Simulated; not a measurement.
# C5H16BNSi at 11 levels of theory: results, times and hardware

C5H16BNSi (SMILES BN([SiH2]C)C(C)(C)C) has 24 atoms, and is taken here as neutral and with spin multiplicity 1. A run at the CCSD(T)/def2-TZVPP level (483 basis functions) needed 34 s, on one NVIDIA H100 GPU and 4 threads of an AMD EPYC 7R13 (Zen 3). Every run below took under a minute.

Neighbour distances include: Si–N 1.77 Å, Si–C 1.86 Å, C–N 1.48 Å, B–N 1.39 Å. Single points, run with an electronic-structure code. Each run used one NVIDIA H100 GPU and 4 threads of an AMD EPYC 7R13 (Zen 3).

| Method | Basis | Energy (hartree) | Correlation energy (hartree) | HOMO–LUMO gap (eV) | Dipole (D) | Wall time | Notes |
| --- | --- | --- | --- | --- | --- | --- | --- |
| LDA | def2-TZVPP (483 functions) | −565.62264 | – | 5.34 | – | 2.2 s |  |
| revPBE-D4 | def2-TZVPP (483 functions) | −569.33694 | – | 5.49 | – | 2.3 s |  |
| B97M-V | def2-TZVPP (483 functions) | −569.37054 | – | 5.99 | – | 3.6 s |  |
| r²SCAN-D4 | def2-TZVPP (483 functions) | −569.23464 | – | 5.99 | 1.72 | 3.3 s | also forces |
| HSE06-D4 | def2-TZVPP (483 functions) | −568.94938 | – | 6.81 | – | 3.2 s |  |
| LC-ωPBE | def2-TZVPP (483 functions) | −569.16767 | – | 12.48 | – | 2.7 s |  |
| PBE0-D4 | def2-TZVPP (483 functions) | −568.97558 | – | 7.59 | – | 2.5 s |  |
| B2PLYP | def2-TZVPP (483 functions) | −569.04248 | – | – | – | 5.0 s | 12 frozen orbitals |
| MP2 | def2-QZVPP (949 functions) | −568.33511 | −1.41890 | – | – | 6.0 s | 12 frozen orbitals |
| RPA@PBE | def2-TZVPP (483 functions) | −569.08809 | −2.28064 | – | – | 7.0 s | 12 frozen orbitals |
| CCSD(T) | def2-TZVPP (483 functions) | −568.37259 | −1.47892 | – | – | 34 s | 12 frozen orbitals |

No ratio to LDA/def2-TZVPP is drawn for the higher levels, because of different settings or a GPU on a shared host.

The CCSD(T)/def2-TZVPP run was launched with `dft run in.yaml --threads 4 --pin off --events-out ev --progress --plain --max-ram 41984MiB --backend cuda --devices 0, --max-vram 37GiB`.

Times are wall-clock times, each measured once on a host shared with other jobs, which makes it rough. Other jobs may have used the GPU too. The program was a development build of December 2026, and later builds may differ in speed. Unless noted, its times include a search for a lower state from other starts. The results hold for the settings shown, and need not be converged.
